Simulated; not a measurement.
Timings for GeH5O3F: PBE and B3LYP

GeH5O3F has 10 atoms, and is taken here as neutral and with spin multiplicity 1. A geometry optimisation at the B3LYP/def2-SVP level (113 basis functions) took 39 s, on 4 threads of an Arm Neoverse V2.

Neighbour distances at the start: Ge–O 1.77 to 1.78 Å, Ge–H 1.53 Å, F–H 0.93 Å, O–H 0.97 Å. No bond of normal length joins GeH4O3 and HF, which come within 2.02 Å. Geometry optimisation, run with an electronic-structure code. Settings: def2-SVP (113 functions). B3LYP took 39 s on 4 threads of an Arm Neoverse V2. Result: energy −2405.13653 hartree, dipole 2.46 D.

Neighbour distances at the start: Ge–O 1.78 to 1.79 Å, Ge–H 1.55 Å, F–H 0.93 Å, O–H 0.98 Å. No bond of normal length joins GeH4O3 and HF, which come within 1.86 Å. Geometry optimisation, run with an electronic-structure code. Settings: def2-SVP (113 functions). PBE took 9.0 s on 2 threads of an Intel Xeon 6975P-C (Granite Rapids). Result: energy −2404.42294 hartree, dipole 1.00 D.

The B3LYP run was launched with:
    dft run input.yaml --threads 4 --pin off --max-ram 5120MiB --backend cpu --events-out ev --progress --plain --runs-dir out

Times are wall-clock times, each measured once on a shared host, where other jobs can slow it. The program was a development build of December 2026, and later builds may differ in speed. Unless noted, its times include a search for a lower state from other starts. The results hold for the settings shown, and need not be converged.
